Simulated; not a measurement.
# The cost of calculations on AuPHF3

AuPHF3 has 6 atoms, and is taken here as neutral and with spin multiplicity 1. A run at the CCSD(T)/def2-TZVP level (176 basis functions) needed 2.8 min, on 4 threads of an Intel Xeon at 2.5 GHz, building on an earlier run. Every run below took under five minutes.

Neighbour distances: Au–P 2.30 Å, P–F 1.60 Å, Au–H 1.62 Å. Single points, run with an electronic-structure code. Settings: def2-TZVP (176 functions); no search from other starts; core potential; started from an earlier run. Hardware for each run: 4 threads of an Intel Xeon at 2.5 GHz.

| Method | Energy (hartree) | Correlation energy (hartree) | HOMO–LUMO gap (eV) | Wall time | Notes |
| --- | --- | --- | --- | --- | --- |
| BLYP-D4 | −777.48529 | – | 4.31 | 5.0 s |  |
| PBE-D4 | −777.12090 | – | 4.29 | 3.6 s |  |
| B97M-V | −777.28808 | – | 4.42 | 11 s |  |
| r²SCAN-D4 | −777.42454 | – | 4.72 | 7.0 s |  |
| LC-ωPBE | −777.25508 | – | 10.62 | 7.0 s |  |
| ωB97M-V | −777.32749 | – | 9.96 | 15 s |  |
| ωB97X-V | −777.30950 | – | 10.24 | 14 s |  |
| B2PLYP | −777.02959 | – | – | 12 s | 8 frozen orbitals |
| RPA@PBE | −776.53402 | −1.93639 | – | 14 s | 8 frozen orbitals |
| CCSD(T) | −776.05585 | −1.36948 | – | 2.8 min | 8 frozen orbitals |

No ratio to PBE-D4 is drawn for the higher levels, because of a start from an earlier run.

The CCSD(T) run was launched with `dft run in.yaml --threads 4 --pin off --events-out ev --progress --plain --max-ram 3916MiB`.

Each time is the wall time of a single run on a shared host, where other jobs can slow it. The program was a development build of December 2026, and later builds may differ in speed. The results hold for the settings shown, and need not be converged.
